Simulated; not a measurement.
# How long does CCSD(T) take for C2H3FSi?

C2H3FSi (SMILES C[Si]#CF) has 7 atoms, and is taken here as neutral and with spin multiplicity 1. A run at the CCSD(T)/def2-TZVPP level (177 basis functions) took 41 s, on 2 threads of an Arm Neoverse V2. Every run below took under a minute.

Neighbour distances: Si–C 1.67 to 1.90 Å, C–F 1.28 Å, C–H 1.09 Å. Single points, computed with an electronic-structure code. Settings: def2-TZVPP (177 functions). Each one ran with 2 threads of an Arm Neoverse V2.

| Method | Energy (hartree) | Correlation energy (hartree) | HOMO–LUMO gap (eV) | Wall time | Notes |
| --- | --- | --- | --- | --- | --- |
| PBE-D4 | −466.95938 | – | – | 1.6 s |  |
| r²SCAN-D4 | −467.17898 | – | – | 3.2 s |  |
| B3LYP-D4 | −467.32235 | – | – | 2.2 s |  |
| PBE0-D4 | −466.97836 | – | 3.50 | 2.2 s |  |
| ωB97M-V | −467.20645 | – | – | 7.5 s |  |
| CCSD(T) | −466.52393 | −0.75581 | – | 41 s | 8 frozen orbitals |

On like hardware and at like settings, r²SCAN-D4 took about 2.0 times as long as PBE-D4, ωB97M-V about 4.7 times and CCSD(T) about 25 times.

The CCSD(T) run was launched with `dft run in.yaml --threads 2 --pin off --events-out ev --progress --plain --max-ram 4352MiB`.

Each time is the wall time of a single run on a host shared with other jobs, which makes it rough. The program was a development build of December 2026, and later builds may differ in speed. Unless noted, its times include a search for a lower state from other starts. The results hold for the settings shown, and need not be converged.
